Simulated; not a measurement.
# SnNH5O at 2 levels of theory: results, times and hardware

SnNH5O (SMILES O[NH2+][SnH2-]) has 8 atoms, and is taken here as neutral and with spin multiplicity 1. A run at the r²SCAN-D4/def2-SVP level (79 basis functions) needed 2.5 s, on 1 thread of an Arm Neoverse V2. Every run below took under ten seconds.

Neighbour distances include: Sn–N 2.48 Å, N–O 1.41 Å, Sn–H 1.81 Å, O–H 0.97 Å. Single points, run with an electronic-structure code. Each run used 1 thread of an Arm Neoverse V2.
- r²SCAN-D4 (def2-SVP, 79 functions; no search from other starts; core potential): 2.5 s; energy −347.10516 hartree
- HF (STO-3G, 42 functions): 0.46 s; energy −6093.67298 hartree

No cost ratio is given, since the runs differ in settings.

The r²SCAN-D4/def2-SVP run was launched with `dft run input.yaml --threads 1 --pin off --max-ram 2610MiB --events-out events.jsonl --progress --plain --runs-dir runs`.

Each time is the wall time of a single run on a shared host, where other jobs can slow it. The times of the program are those of a development build of December 2026. Unless noted, its times include a search for a lower state from other starts. Results belong to these settings; their convergence is not shown here.
